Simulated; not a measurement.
# The cost of calculations on Rb8

Rb8 has 8 atoms, and is taken here with a charge of −1 and with spin multiplicity 2. A run at the RPA@PBE/def2-TZVPD level (264 basis functions) needed 60 s, on 4 threads of an Arm Neoverse V1, building on an earlier run. Every run below took under five minutes.

Neighbour distances: Rb–Rb 4.66 to 5.44 Å. Single points, run with an electronic-structure code. Settings: def2-TZVPD (264 functions); unrestricted; no search from other starts; core potential; started from an earlier run. Hardware for each run: 4 threads of an Arm Neoverse V1.

| Method | Energy (hartree) | Correlation energy (hartree) | Wall time | Notes |
| --- | --- | --- | --- | --- |
| PBE | −192.82752 | – | 63 s | also forces |
| revPBE | −193.02980 | – | 66 s |  |
| B3LYP | −192.91546 | – | 90 s |  |
| PBE0 | −192.81187 | – | 2.2 min |  |
| MP2 | −191.06907 | −0.61798 | 56 s | no frozen orbitals |
| RPA@PBE | −191.53119 | −1.12685 | 60 s | no frozen orbitals |

No ratio to PBE is drawn for the higher levels, since the runs differ in settings. The highest filled level lies above zero in at least one run, where the extra charge is then held only by the finite basis. ⟨S²⟩ of the unrestricted determinant reaches 3.07, against 0.75 for a pure spin state.

The RPA@PBE run was launched with `dft run in.yaml --threads 4 --pin off --events-out ev --progress --plain --max-ram 4787MiB`.

Times are wall-clock times, each measured once on a shared host, where other jobs can slow it. The program was a development build of December 2026, and later builds may differ in speed. Results belong to these settings; their convergence is not shown here.
